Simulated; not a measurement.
# What PBE and PBE0 cost for C6H10MnO6

C6H10MnO6 has 23 atoms, and is taken here with a charge of +1 and with spin multiplicity 5, which need not be its ground state. A run at the PBE0-D4/def2-TZVP level (477 basis functions) finished in 60 s, on 8 threads of an Arm Neoverse V1. Every run below took under five minutes.

Neighbour distances include: Mn–O 2.05 to 2.16 Å, C–O 1.26 to 1.27 Å, C–C 1.40 to 1.41 Å, O–H 0.97 to 1.01 Å. No bond of normal length joins C6H8MnO5 and H2O, which come within 1.63 Å. Single points, run with an electronic-structure code. Settings: def2-TZVP (477 functions); unrestricted; no search from other starts. Each run used 8 threads of an Arm Neoverse V1.

| Method | Energy (hartree) | Wall time | Notes |
| --- | --- | --- | --- |
| PBE-D4 | −1836.19797 | 15 s | started from an earlier run |
| r²SCAN-D4 | −1836.81321 | 31 s | started from an earlier run |
| PBE0-D4 | −1836.19021 | 60 s |  |

No ratio to PBE-D4 is drawn for r²SCAN-D4 or PBE0-D4, because of different settings or a start from an earlier run. ⟨S²⟩ of the unrestricted determinant reaches 6.34, against 6.00 for a pure spin state.

The PBE0-D4 run was launched with `dft run in.yaml --threads 8 --pin off --events-out ev --progress --plain --max-ram 19148MiB`.

Each time is the wall time of a single run on a host shared with other jobs, which makes it rough. The times of the program are those of a development build of December 2026. The results hold for the settings shown, and need not be converged.
